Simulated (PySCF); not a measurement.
# How long does B3LYP take for C6H10O?

C6H10O (SMILES CC=COC1CC1) has 17 atoms, and is taken here as neutral and with spin multiplicity 1. A run at the B3LYP/def2-SVP level (148 basis functions) finished in 8.5 s in PySCF, on 1 thread of an Arm Neoverse V1. Every run below took under a minute.

Neighbour distances: C–O 1.36 to 1.39 Å, C–C 1.32 to 1.50 Å, C–H 1.08 to 1.09 Å. Single point, computed with PySCF 2.14.0 (with in-house routines). Settings: def2-SVP (148 functions); density fitting; continuum solvent, dichloromethane. B3LYP took 8.5 s on 1 thread of an Arm Neoverse V1. Result: energy −309.59445 hartree, HOMO–LUMO gap 7.14 eV, dipole 1.29 D.

The geometry is the same as above. NMR calculation with field gradients, computed with PySCF 2.14.0 (with in-house routines). Settings: pcSseg-1 (169 functions); density fitting; continuum solvent, dichloromethane. KT2 took 19 s on 1 thread of an Arm Neoverse V1. Result: mean C shielding 131.7 ppm, mean H shielding 29.31 ppm, HOMO–LUMO gap 5.38 eV.

Times are wall-clock times, each measured once on a shared host, where other jobs can slow it. The results hold for the settings shown, and need not be converged.
